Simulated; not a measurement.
# Timings for B2SiH4O: PBE, CCSD(T) and more

B2SiH4O has 8 atoms, and is taken here as neutral and with spin multiplicity 1. A run at the CCSD(T)/def2-TZVPP level (191 basis functions) needed 30 s, on 2 threads of an Intel Xeon Platinum 8488C (Sapphire Rapids).

Neighbour distances include: Si–O 1.63 Å, B–Si 1.85 Å, B–B 1.56 Å, Si–H 1.47 Å. Single points, computed with an electronic-structure code. Settings: def2-TZVPP (191 functions). Each one ran with 2 threads of an Intel Xeon Platinum 8488C (Sapphire Rapids).

| Method | Energy (hartree) | Correlation energy (hartree) | HOMO–LUMO gap (eV) | Wall time | Notes |
| --- | --- | --- | --- | --- | --- |
| PBE-D4 | −416.49188 | – | – | 1.4 s |  |
| r²SCAN-D4 | −416.70451 | – | – | 2.3 s |  |
| B3LYP-D4 | −416.84768 | – | – | 2.0 s |  |
| PBE0-D4 | −416.52688 | – | 3.29 | 1.9 s |  |
| ωB97M-V | −416.72424 | – | – | 5.5 s |  |
| CCSD(T) | −416.08167 | −0.60539 | – | 30 s | 8 frozen orbitals |

At the same numerical settings on the same kind of machine, r²SCAN-D4 took about 1.7 times as long as PBE-D4, ωB97M-V about 3.9 times and CCSD(T) about 21 times.

The CCSD(T) run was launched with `dft run in.yaml --threads 2 --pin off --events-out ev --progress --plain --max-ram 4352MiB`.

Times are wall-clock times, each measured once on a host shared with other jobs, which makes it rough. The times of the program are those of a development build of December 2026. Unless noted, its times include a search for a lower state from other starts. Results belong to these settings; their convergence is not shown here.
